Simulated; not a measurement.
# C3H4Si at 6 levels of theory: results, times and hardware

C3H4Si (SMILES C=[si]1cc1) has 8 atoms, and is taken here as neutral and with spin multiplicity 1. A run at the CCSD(T)/def2-TZVPP level (191 basis functions) needed 37 s, on 2 threads of an Arm Neoverse V2. Every run below took under a minute.

Neighbour distances: Si–C 1.69 to 1.78 Å, C–C 1.35 Å, C–H 1.08 Å. Single points, run with an electronic-structure code. Settings: def2-TZVPP (191 functions). Each one ran with 2 threads of an Arm Neoverse V2.
- PBE-D4: 1.6 s; energy −405.83950 hartree
- r²SCAN-D4: 3.3 s; energy −406.04090 hartree
- B3LYP-D4: 1.9 s; energy −406.17123 hartree
- PBE0-D4: 2.2 s; energy −405.87543 hartree, HOMO–LUMO gap 5.17 eV
- ωB97M-V: 7.5 s; energy −406.06644 hartree
- CCSD(T) (8 frozen orbitals): 37 s; energy −405.42700 hartree, correlation energy −0.64438 hartree

On like hardware and at like settings, r²SCAN-D4 took about 2.0 times as long as PBE-D4, ωB97M-V about 4.6 times and CCSD(T) about 22 times.

The CCSD(T) run was launched with `dft run in.yaml --threads 2 --pin off --events-out ev --progress --plain --max-ram 4352MiB`.

Each time is the wall time of a single run on a shared host, where other jobs can slow it. The program was a development build of December 2026, and later builds may differ in speed. Unless noted, its times include a search for a lower state from other starts. The results hold for the settings shown, and need not be converged.
